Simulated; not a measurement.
# CH5BN: results and run times by method

CH5BN has 8 atoms, and is taken here with a charge of −1 and with spin multiplicity 1. A run at the CCSD(T)/def2-TZVPPD level (196 basis functions) took 48 s, on 2 threads of an Arm Neoverse V1. Every run below took under a minute.

Neighbour distances include: B–N 1.49 Å, B–C 1.46 Å, N–H 1.01 Å, C–H 1.09 to 1.10 Å. Single points, computed with an electronic-structure code. Settings: def2-TZVPPD (196 functions). Each one ran with 2 threads of an Arm Neoverse V1.

| Method | Energy (hartree) | Correlation energy (hartree) | HOMO–LUMO gap (eV) | Wall time | Notes |
| --- | --- | --- | --- | --- | --- |
| PBE-D4 | −120.61918 | – | – | 1.9 s |  |
| r²SCAN-D4 | −120.70759 | – | – | 3.8 s |  |
| B3LYP-D4 | −120.80610 | – | – | 2.8 s |  |
| PBE0-D4 | −120.63279 | – | 3.08 | 2.5 s |  |
| ωB97M-V | −120.72046 | – | – | 8.5 s |  |
| CCSD(T) | −120.51826 | −0.56961 | – | 48 s | 3 frozen orbitals |

On like hardware and at like settings, r²SCAN-D4 took about 2.0 times as long as PBE-D4, ωB97M-V about 4.5 times and CCSD(T) about 25 times. The highest filled level lies above zero in at least one run, where the extra charge is then held only by the finite basis.

The CCSD(T) run was launched with `dft run in.yaml --threads 2 --pin off --events-out ev --progress --plain --max-ram 4352MiB`.

Times are wall-clock times, each measured once on a host shared with other jobs, which makes it rough. The program was a development build of December 2026, and later builds may differ in speed. Unless noted, its times include a search for a lower state from other starts. The results hold for the settings shown, and need not be converged.
